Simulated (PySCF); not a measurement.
# What PBE and B3LYP cost for CH2B2F4

CH2B2F4 (SMILES FB(F)CB(F)F) has 9 atoms, and is taken here as neutral and with spin multiplicity 1. An NMR calculation at the B3LYP/pcSseg-2 level (280 basis functions) took 33 s in PySCF, on 1 thread of an Arm Neoverse V1. Every run below took under a minute.

Neighbour distances: B–F 1.32 Å, B–C 1.56 Å, C–H 1.10 Å. NMR calculations, run with PySCF 2.14.0 (with in-house routines). Settings: pcSseg-2 (280 functions); density fitting. Each run used 1 thread of an Arm Neoverse V1.
- B97-D: 43 s; mean C shielding 176.5 ppm, mean H shielding 30.40 ppm, HOMO–LUMO gap 7.20 eV
- PBE: 42 s; mean C shielding 175.4 ppm, mean H shielding 30.06 ppm, HOMO–LUMO gap 6.99 eV
- B3LYP: 33 s; mean C shielding 176.1 ppm, mean H shielding 30.37 ppm, HOMO–LUMO gap 9.11 eV
- CAM-B3LYP: 46 s; mean C shielding 179.1 ppm, mean H shielding 30.30 ppm, HOMO–LUMO gap 12.20 eV
- ωB97X-D: 46 s; mean C shielding 181.3 ppm, mean H shielding 30.37 ppm, HOMO–LUMO gap 13.47 eV

With matching settings and hardware, B3LYP took about 0.79 times as long as PBE. A ratio under one can come from fewer iterations or a quieter host.

Each time is the wall time of a single run on a shared host, where other jobs can slow it. The results hold for the settings shown, and need not be converged.
